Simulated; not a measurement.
# C2H6BrGaS at 3 levels of theory: results, times and hardware

C2H6BrGaS (SMILES C[CH2][Ga]([SH])[Br]) has 11 atoms, and is taken here as neutral and with spin multiplicity 3, which need not be its ground state. A run at the LC-ωPBE/aug-pcseg-2 level (398 basis functions) needed 2.1 min, on 4 threads of an Arm Neoverse V1. Every run below took under five minutes.

Neighbour distances include: Ga–Br 2.30 Å, Ga–S 2.20 Å, Ga–C 1.96 Å, C–C 1.52 Å. Single points with forces, computed with an electronic-structure code. Each one ran with 4 threads of an Arm Neoverse V1.

| Method | Basis | Energy (hartree) | Dipole (D) | Wall time | Notes |
| --- | --- | --- | --- | --- | --- |
| B97M-V | cc-pVDZ (130 functions) | −4975.94996 | 1.65 | 85 s | restricted open-shell |
| LC-ωPBE | aug-pcseg-2 (398 functions) | −4976.31855 | 4.95 | 2.1 min | unrestricted |
| r²SCANh-D3(BJ)-ATM | x2c-TZVPPall (284 functions) | −5029.10624 | 2.10 | 2.4 min | restricted open-shell |

No ratio to B97M-V/cc-pVDZ is drawn for LC-ωPBE/aug-pcseg-2 or r²SCANh-D3(BJ)-ATM/x2c-TZVPPall, since the runs differ in settings.

The LC-ωPBE/aug-pcseg-2 run was launched with `dft run in.yaml --threads 4 --pin off --events-out ev --progress --plain --max-ram 10444MiB`.

Each time is the wall time of a single run on a host shared with other jobs, which makes it rough. The times of the program are those of a development build of December 2026. Unless noted, its times include a search for a lower state from other starts. Results belong to these settings; their convergence is not shown here.
